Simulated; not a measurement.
# C2H9AlAs: results and run times by method

C2H9AlAs (SMILES [CH3][Al]([CH3])[AsH3+]) has 13 atoms, and is taken here with a charge of +1 and with spin multiplicity 3, which need not be its ground state. A run at the PBE0/def2-TZVPD level (252 basis functions) needed 18 s, on 2 threads of an Intel Xeon Gold 6455B (Sapphire Rapids).

Neighbour distances: Al–As 2.62 Å, Al–C 1.93 Å, As–H 1.51 Å, C–H 1.10 Å. Single point, run with an electronic-structure code. Settings: def2-TZVPD (252 functions); unrestricted. PBE0 took 18 s on 2 threads of an Intel Xeon Gold 6455B (Sapphire Rapids). Result: energy −2559.06349 hartree.

Another geometry was used too. Neighbour distances: Al–As 2.78 Å, Al–C 1.97 Å, As–H 1.48 Å, C–H 1.10 to 1.11 Å. Single point, run with an electronic-structure code. Settings: def2-SVP (123 functions); unrestricted; no search from other starts. r²SCAN-D4 took 3.6 s on 2 threads of an Intel Xeon Gold 6455B (Sapphire Rapids). Result: energy −2559.00627 hartree.

The PBE0/def2-TZVPD run was launched with `dft run input.yaml --threads 2 --pin off --max-ram 4350MiB --events-out events.jsonl --progress --plain --runs-dir runs`.

Times are wall-clock times, each measured once on a host shared with other jobs, which makes it rough. The program was a development build of December 2026, and later builds may differ in speed. Unless noted, its times include a search for a lower state from other starts. Results belong to these settings; their convergence is not shown here.
